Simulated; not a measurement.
Sn15 at 3 levels of theory: results, times and hardware

The system is a supercell of composition Sn15. A run at the r²SCAN level (15 atoms, 2×2×3 k mesh) finished in 6.1 s, on one NVIDIA H100 GPU and 2 threads of an AMD EPYC 7R13 (Zen 3).

Cell: 15 atoms, edges of 8.362, 8.362 and 6.499 Å, angles of 90°, 30.29 Å³ per atom. Single points with forces, computed with an electronic-structure code. Settings: a 2×2×3 k mesh; no spin polarisation. Hardware for each run: one NVIDIA H100 GPU and 2 threads of an AMD EPYC 7R13 (Zen 3).

Method  Basis                         Gap (eV)  Largest force (eV/Å)  Wall time
LDA     PAW (an earlier set), 420 eV  none      0.160                 9.7 s
PBEsol  PAW (an earlier set), 420 eV  none      0.078                 3.6 s
r²SCAN  PAW (an earlier set), 500 eV  none      0.163                 6.1 s

No ratio to LDA is drawn for r²SCAN, since the runs differ in settings.

Each time is the wall time of a single run on a shared host, where other jobs can slow it. Other jobs may have used the GPU too. The times of the program are those of a development build of December 2026. Results belong to these settings; their convergence is not shown here.
